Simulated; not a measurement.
# Timings for C5H7AlO2: r²SCAN, CCSD(T) and more

C5H7AlO2 (SMILES C1=C[O][Al]([CH]2CC2)[O]1) has 15 atoms, and is taken here as neutral and with spin multiplicity 1. A run at the CCSD(T)/def2-SVP level (151 basis functions) finished in 20 s, on 4 threads of an Intel Xeon Platinum 8488C (Sapphire Rapids). Every run below took under a minute.

Neighbour distances include: Al–O 1.77 Å, Al–C 1.92 Å, C–O 1.38 Å, C–C 1.36 to 1.53 Å. Single points, run with an electronic-structure code. Each run used 4 threads of an Intel Xeon Platinum 8488C (Sapphire Rapids).
- MP2 (def2-TZVPP, 357 functions; 12 frozen orbitals): 8.1 s; energy −586.58665 hartree, correlation energy −1.35336 hartree
- CCSD(T) (def2-SVP, 151 functions; 12 frozen orbitals): 20 s; energy −585.93550 hartree, correlation energy −1.18511 hartree

No ratio is drawn from the two times, since the runs differ in settings.

Another geometry was used too. Neighbour distances include: Al–O 1.72 Å, Al–C 1.95 Å, C–O 1.38 Å, C–C 1.33 to 1.51 Å. Single point, run with an electronic-structure code. Settings: def2-SVP (151 functions); no search from other starts. r²SCAN-D4 took 1.2 s on 4 threads of an Intel Xeon Platinum 8488C (Sapphire Rapids). Result: energy −587.10761 hartree.

The CCSD(T)/def2-SVP run was launched with `dft run input.yaml --threads 4 --pin off --max-ram 7830MiB --events-out events.jsonl --progress --plain --runs-dir runs`.

Times are wall-clock times, each measured once on a host shared with other jobs, which makes it rough. The program was a development build of December 2026, and later builds may differ in speed. Unless noted, its times include a search for a lower state from other starts. Results belong to these settings; their convergence is not shown here.
